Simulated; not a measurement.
# The cost of calculations on AlSiHOClF

AlSiHOClF (SMILES [F][AlH][O][Si]Cl) has 6 atoms, and is taken here as neutral and with spin multiplicity 1. A run at the r²SCAN-D4/def2-SVP level (87 basis functions) needed 2.7 s, on 1 thread of an Intel Xeon Platinum 8259CL (Cascade Lake).

Neighbour distances include: Si–Cl 2.05 Å, Al–F 1.65 Å, Si–O 1.62 Å, Al–O 1.67 Å. Single points, run with an electronic-structure code. Hardware for each run: 1 thread of an Intel Xeon Platinum 8259CL (Cascade Lake).

| Method | Basis | Energy (hartree) | HOMO–LUMO gap (eV) | Wall time | Notes |
| --- | --- | --- | --- | --- | --- |
| r²SCAN-D4 | def2-SVP (87 functions) | −1167.36669 | 3.58 | 2.7 s | no search from other starts |
| HF | STO-3G (38 functions) | −1151.81356 | – | 0.40 s |  |

No cost ratio is given, since the runs differ in settings.

The r²SCAN-D4/def2-SVP run was launched with `dft run input.yaml --threads 1 --pin off --max-ram 2610MiB --events-out events.jsonl --progress --plain --runs-dir runs`.

Times are wall-clock times, each measured once on a host shared with other jobs, which makes it rough. The program was a development build of December 2026, and later builds may differ in speed. Unless noted, its times include a search for a lower state from other starts. Results belong to these settings; their convergence is not shown here.
